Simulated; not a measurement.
# How long does CCSD(T) take for C2H5Te?

C2H5Te has 8 atoms, and is taken here with a charge of +1 and with spin multiplicity 1. A run at the CCSD(T)/def2-TZVPP level (182 basis functions) needed 55 s, on 2 threads of an Arm Neoverse V2. Every run below took under a minute.

Neighbour distances: C–Te 2.20 Å, C–C 1.44 Å, Te–H 1.66 Å, C–H 1.08 to 1.09 Å. Single points, run with an electronic-structure code. Settings: def2-TZVPP (182 functions); core potential. Each run used 2 threads of an Arm Neoverse V2.

| Method | Energy (hartree) | Correlation energy (hartree) | HOMO–LUMO gap (eV) | Wall time | Notes |
| --- | --- | --- | --- | --- | --- |
| PBE-D4 | −346.86245 | – | – | 1.7 s |  |
| r²SCAN-D4 | −347.02983 | – | – | 3.0 s |  |
| B3LYP-D4 | −347.07451 | – | – | 1.9 s |  |
| PBE0-D4 | −346.88974 | – | 6.75 | 2.2 s |  |
| ωB97M-V | −346.89284 | – | – | 6.5 s |  |
| CCSD(T) | −346.21905 | −0.82730 | – | 55 s | 6 frozen orbitals |

At the same numerical settings on the same kind of machine, r²SCAN-D4 took about 1.8 times as long as PBE-D4, ωB97M-V about 3.8 times and CCSD(T) about 32 times.

The CCSD(T) run was launched with `dft run in.yaml --threads 2 --pin off --events-out ev --progress --plain --max-ram 4352MiB`.

Times are wall-clock times, each measured once on a shared host, where other jobs can slow it. The program was a development build of December 2026, and later builds may differ in speed. Unless noted, its times include a search for a lower state from other starts. The results hold for the settings shown, and need not be converged.
